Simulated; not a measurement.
# What PBE and B3LYP cost for K2S2

K2S2 has 4 atoms, and is taken here with a charge of −1 and with spin multiplicity 2. A run at the B3LYP-D4/def2-TZVPD level (164 basis functions) took 18 s, on 4 threads of an Arm Neoverse V1, building on an earlier run. Every run below took under a minute.

Neighbour distances: K–K 3.87 Å, K–S 2.95 Å. Single points, computed with an electronic-structure code. Settings: def2-TZVPD (164 functions); unrestricted; no search from other starts; started from an earlier run. Hardware for each run: 4 threads of an Arm Neoverse V1.

| Method | Energy (hartree) | Wall time | Notes |
| --- | --- | --- | --- |
| PBE-D4 | −1995.59267 | 12 s | also forces |
| r²SCAN-D4 | −1996.23882 | 27 s |  |
| B3LYP-D4 | −1996.43403 | 18 s |  |
| BHLYP-D4 | −1996.37282 | 19 s |  |
| PBE0-D4 | −1995.73924 | 17 s |  |

No ratio to PBE-D4 is drawn for the higher levels, since the runs differ in settings. The highest filled level lies above zero in at least one run, where the extra charge is then held only by the finite basis.

The B3LYP-D4 run was launched with `dft run in.yaml --threads 4 --pin off --events-out ev --progress --plain --max-ram 3916MiB`.

Times are wall-clock times, each measured once on a host shared with other jobs, which makes it rough. The times of the program are those of a development build of December 2026. Results belong to these settings; their convergence is not shown here.
